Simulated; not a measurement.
# How long does PBE0 take for C4H10GeO?

C4H10GeO (SMILES CC=C[O][GeH2][CH3]) has 16 atoms, and is taken here as neutral and with spin multiplicity 3, which need not be its ground state. A run at the PBE0/def2-SVPD level (221 basis functions) needed 6.0 s, on 4 threads of an Intel Xeon Platinum 8375C (Ice Lake). Every run below took under ten seconds.

Neighbour distances include: Ge–O 1.83 Å, Ge–C 1.96 Å, C–O 1.36 Å, C–C 1.35 to 1.50 Å. Single point, run with an electronic-structure code. Settings: def2-SVPD (221 functions); unrestricted. PBE0 took 6.0 s on 4 threads of an Intel Xeon Platinum 8375C (Ice Lake). Result: energy −2309.56184 hartree.

Another geometry was used too. Neighbour distances include: Ge–O 1.77 Å, Ge–C 1.97 Å, C–O 1.35 Å, C–C 1.32 to 1.49 Å. Single point, computed with an electronic-structure code. Settings: def2-SVP (152 functions); unrestricted; no search from other starts. r²SCAN-D4 took 2.2 s on 4 threads of an Intel Xeon Platinum 8375C (Ice Lake). Result: energy −2309.93197 hartree.

The PBE0/def2-SVPD run was launched with `dft run input.yaml --threads 4 --pin off --max-ram 7830MiB --events-out events.jsonl --progress --plain --runs-dir runs`.

Times are wall-clock times, each measured once on a host shared with other jobs, which makes it rough. The program was a development build of December 2026, and later builds may differ in speed. Unless noted, its times include a search for a lower state from other starts. Results belong to these settings; their convergence is not shown here.
